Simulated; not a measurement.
# What PBE and r²SCAN cost for Nb2WS2

The system is a crystal of composition Nb2WS2. A run at the r²SCAN level (5 atoms, 14×14×14 k mesh) needed 2.4 min, on 1 thread of an Arm Neoverse N1. Every run below took under ten minutes.

Cell: 5 atoms, space group I4/mmm, edges of 8.821 Å, angles of 158.2°, 158.2° and 31°, 18.84 Å³ per atom. Single points with forces and stress, run with an electronic-structure code. Settings: a 14×14×14 k mesh; no spin polarisation. Hardware for each run: 1 thread of an Arm Neoverse N1.
- PBE (plane waves to 420 eV with PAW; also bands on a path, DOS, Bader charges, populations and fields on a grid): 5.7 min; no gap, pressure 0.0 GPa, largest force 0.001 eV/Å
- r²SCAN (plane waves to 500 eV with PAW): 2.4 min; no gap, pressure −1.5 GPa, largest force 0.040 eV/Å

No ratio is drawn from the two times, since the runs differ in settings.

The r²SCAN run was launched with `dft run input.yaml --threads 1 --pin off --max-ram 2560MiB --backend cpu --events-out ev --progress --plain --runs-dir out`.

Each time is the wall time of a single run on a shared host, where other jobs can slow it. The program was a development build of December 2026, and later builds may differ in speed. The results hold for the settings shown, and need not be converged.
